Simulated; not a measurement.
# LaRh at 2 levels of theory: results, times and hardware

The system is a crystal of composition LaRh. A relaxation of cell and atoms at the r²SCAN level (4 atoms, 10×10×8 k mesh) needed 3.9 min, on 1 thread of an Arm Neoverse V2. Every run below took under ten minutes.

Starting cell: 4 atoms, space group Cmcm, edges of 6.075, 6.075 and 4.148 Å, angles of 90°, 90° and 141.9°, 23.61 Å³ per atom. Relaxations of cell and atoms, computed with an electronic-structure code. Settings: a 10×10×8 k mesh; no spin polarisation.

| Method | Basis | Relaxed volume (Å³/atom) | Gap (eV) | Wall time | Hardware |
| --- | --- | --- | --- | --- | --- |
| PBE | PAW, 420 eV | 23.93 | none | 7.0 min | 1 thread, Intel Xeon at 2.5 GHz (Skylake/Cascade Lake) |
| r²SCAN | PAW, 500 eV | 23.61 | none | 3.9 min | 1 thread, Arm Neoverse V2 |

No cost ratio is given, since the runs differ in hardware and settings.

The r²SCAN run was launched with `dft run input.yaml --threads 1 --pin off --max-ram 2560MiB --backend cpu --events-out ev --progress --plain --runs-dir out`.

Each time is the wall time of a single run on a host shared with other jobs, which makes it rough. The program was a development build of December 2026, and later builds may differ in speed. The results hold for the settings shown, and need not be converged.
